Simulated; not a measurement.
# The cost of calculations on Si2NH7

Si2NH7 has 10 atoms, and is taken here as neutral and with spin multiplicity 1. A run at the r²SCAN-D4/def2-SVP level (85 basis functions) finished in 1.3 s, on 2 threads of an Arm Neoverse V1.

Neighbour distances: Si–Si 2.46 Å, Si–N 1.82 to 1.94 Å, Si–H 1.46 to 1.51 Å, N–H 1.01 Å. Single points, computed with an electronic-structure code. Each one ran with 2 threads of an Arm Neoverse V1.
- r²SCAN-D4 (def2-SVP, 85 functions; no search from other starts): 1.3 s; energy −637.57614 hartree
- HF (STO-3G, 30 functions): 0.10 s; energy −628.93976 hartree

No cost ratio is given, since the runs differ in settings.

The r²SCAN-D4/def2-SVP run was launched with `dft run input.yaml --threads 2 --pin off --max-ram 4350MiB --events-out events.jsonl --progress --plain --runs-dir runs`.

Each time is the wall time of a single run on a shared host, where other jobs can slow it. The program was a development build of December 2026, and later builds may differ in speed. Unless noted, its times include a search for a lower state from other starts. Results belong to these settings; their convergence is not shown here.
